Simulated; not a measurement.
# Ga33Sb31: results and run times by method

The system is a supercell of composition Ga33Sb31 with a charge of −2 per cell. A run at the HSE06 level (64 atoms, 1×1×1 shifted k mesh) took 1.8 min, on one NVIDIA H100 GPU and 4 threads of an AMD EPYC 7R13 (Zen 3).

Cell: 64 atoms, edges of 12.227 Å, angles of 90°, 28.56 Å³ per atom. Single point with forces, populations, fields on a grid and analysis of states, computed with an electronic-structure code. Settings: plane waves to 420 eV with PAW; a 1×1×1 shifted k mesh; no spin polarisation; symmetry off. HSE06 took 1.8 min on one NVIDIA H100 GPU and 4 threads of an AMD EPYC 7R13 (Zen 3). Result: largest force 0.061 eV/Å.

At one k point in this cell, the results of HSE06 may be off.

Starting cell: 64 atoms, edges of 12.227 Å, angles of 90°, 28.56 Å³ per atom. Its atoms' positions may differ from those above. Relaxation of the atoms, computed with an electronic-structure code. Further output: populations. Settings: plane waves to 420 eV with PAW; a 1×1×1 shifted k mesh; no spin polarisation; symmetry off. PBEsol took 23 s on one NVIDIA H100 GPU and 4 threads of an AMD EPYC 7R13 (Zen 3). Result: gap 0.58 eV.

The HSE06 run was launched with `dft run in.yaml --threads 4 --pin off --max-ram 61750MiB --runs-dir r --events-out ev --progress --plain --backend cuda --devices 0, --max-vram 37GiB`.

Each time is the wall time of a single run on a shared host, where other jobs can slow it. Other jobs may have used the GPU too. The times of the program are those of a development build of December 2026. Gaps lie between the cell's highest filled and lowest empty level on the k mesh. Results belong to these settings; their convergence is not shown here.
